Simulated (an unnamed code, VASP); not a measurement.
BeTe at 2 levels of theory: results, times and hardware

The system is a crystal of composition BeTe. A run at the r²SCAN level (6 atoms, 6×6×4 k mesh) finished in 3.2 min in VASP, with 1 MPI rank on an Intel Xeon Platinum 8488C (Sapphire Rapids).

Cell: 6 atoms, space group R3m, edges of 4.059, 4.059 and 9.706 Å, angles of 90°, 90° and 120°, 23.08 Å³ per atom. Single points with forces and stress, run with VASP 6.6.1. Settings: plane waves to 520 eV with PAW (Be, Te); a 6×6×4 k mesh; no spin polarisation.

Method  Gap (eV)  Pressure (GPa)  Largest force (eV/Å)  Wall time  Hardware
PBEsol  1.87      −2.3            0.123                 2.2 min    1 MPI rank, Intel Xeon Platinum 8259CL (Cascade Lake)
r²SCAN  2.35      −0.9            0.116                 3.2 min    1 MPI rank, Intel Xeon Platinum 8488C (Sapphire Rapids)

No cost ratio is given, since the runs differ in hardware and settings. The gap is 0.48 eV wider with r²SCAN than with PBEsol. The time of r²SCAN includes a first step with PBE, which took 43 s.

Starting cell: 2 atoms, space group R3m, edges of 3.811, 3.811 and 4.102 Å, angles of 117.7°, 62.3° and 120°, 21.77 Å³ per atom. Relaxation of the atoms and part of the cell, run with the unnamed code. Settings: plane waves to 500 eV with PAW; a 9×9×8 k mesh; no spin polarisation; r²SCAN. Result: relaxed volume 20.93 Å³/atom, gap 1.84 eV.

Each step of the r²SCAN (VASP) run was launched with:
    mpirun -np 1 vasp_std > vasp.out

Each time is the wall time of a single run on a shared host, where other jobs can slow it. The unnamed code was a development build of December 2026. Gaps are read on the k mesh, which can miss the band edges. The results hold for the settings shown, and need not be converged.
